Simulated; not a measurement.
# How long does r²SCAN take for LaRe2Si2?

The system is a crystal of composition LaRe2Si2. A run at the r²SCAN level (5 atoms, 10×10×10 k mesh) finished in 39 s, on 1 thread of an Arm Neoverse V2.

Cell: 5 atoms, space group I4/mmm, edges of 6.126 Å, angles of 140.6°, 140.6° and 56.9°, 18.34 Å³ per atom. Single points with forces and stress, run with an electronic-structure code. Settings: a 10×10×10 k mesh; no spin polarisation. Hardware for each run: 1 thread of an Arm Neoverse V2.
- PBE (plane waves to 420 eV with PAW; also bands on a path, DOS, Bader charges, populations and fields on a grid): 97 s; no gap, pressure 0.0 GPa, largest force 0.000 eV/Å
- r²SCAN (plane waves to 500 eV with PAW): 39 s; no gap, pressure −1.6 GPa, largest force 0.366 eV/Å

No cost ratio is given, since the runs differ in settings.

The r²SCAN run was launched with `dft run input.yaml --threads 1 --pin off --max-ram 2560MiB --backend cpu --events-out ev --progress --plain --runs-dir out`.

Times are wall-clock times, each measured once on a host shared with other jobs, which makes it rough. The times of the program are those of a development build of December 2026. Results belong to these settings; their convergence is not shown here.
